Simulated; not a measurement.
What LDA and CCSD(T) cost for C2F2HfN2O2

C2F2HfN2O2 (SMILES O=C=[N][Hf]([F])([F])[N]=C=O) has 9 atoms, and is taken here as neutral and with spin multiplicity 1. A run at the CCSD(T)/def2-SVP level (144 basis functions) finished in 40 s, on 4 threads of an Intel Xeon Platinum 8488C (Sapphire Rapids).

Neighbour distances: Hf–F 1.90 Å, Hf–N 2.02 Å, C–O 1.16 Å, C–N 1.20 Å. Single points, computed with an electronic-structure code. Settings: core potential. Each one ran with 4 threads of an Intel Xeon Platinum 8488C (Sapphire Rapids).

Method     Basis                       Energy (hartree)  Correlation energy (hartree)  HOMO–LUMO gap (eV)  Dipole (D)  Wall time  Notes
LDA        def2-TZVPP (304 functions)  −580.44836        –                             5.12                –           1.6 s
BLYP-D4    def2-TZVPP (304 functions)  −584.37636        –                             5.17                –           2.5 s
B97M-V     def2-TZVPP (304 functions)  −584.31258        –                             5.81                –           7.5 s
r²SCAN-D4  def2-TZVPP (304 functions)  −584.21282        –                             5.71                0.47        5.5 s      also forces
HSE06-D4   def2-TZVPP (304 functions)  −583.83390        –                             6.62                –           5.5 s
LC-ωPBE    def2-TZVPP (304 functions)  −584.10441        –                             12.28               –           3.2 s
PBE0-D4    def2-TZVPP (304 functions)  −583.85834        –                             7.39                –           4.2 s
PBE-QIDH   def2-TZVPP (304 functions)  −583.69181        –                             –                   –           10 s       8 frozen orbitals
MP2        def2-TZVPP (304 functions)  −583.22456        −1.93021                      –                   –           6.0 s      8 frozen orbitals
RPA@PBE    def2-TZVPP (304 functions)  −584.02253        −2.86275                      –                   –           13 s       8 frozen orbitals
CCSD(T)    def2-SVP (144 functions)    −582.16204        −1.54228                      –                   –           40 s       8 frozen orbitals

With matching settings and hardware, PBE-QIDH/def2-TZVPP took about 6.4 times as long as LDA/def2-TZVPP, MP2/def2-TZVPP about 3.9 times and RPA@PBE/def2-TZVPP about 8.0 times. No ratio to LDA/def2-TZVPP is drawn for r²SCAN-D4/def2-TZVPP or CCSD(T)/def2-SVP, since the runs differ in settings.

The CCSD(T)/def2-SVP run was launched with:
    dft run in.yaml --threads 4 --pin off --events-out ev --progress --plain --max-ram 11315MiB

Each time is the wall time of a single run on a shared host, where other jobs can slow it. The times of the program are those of a development build of December 2026. Unless noted, its times include a search for a lower state from other starts. Results belong to these settings; their convergence is not shown here.
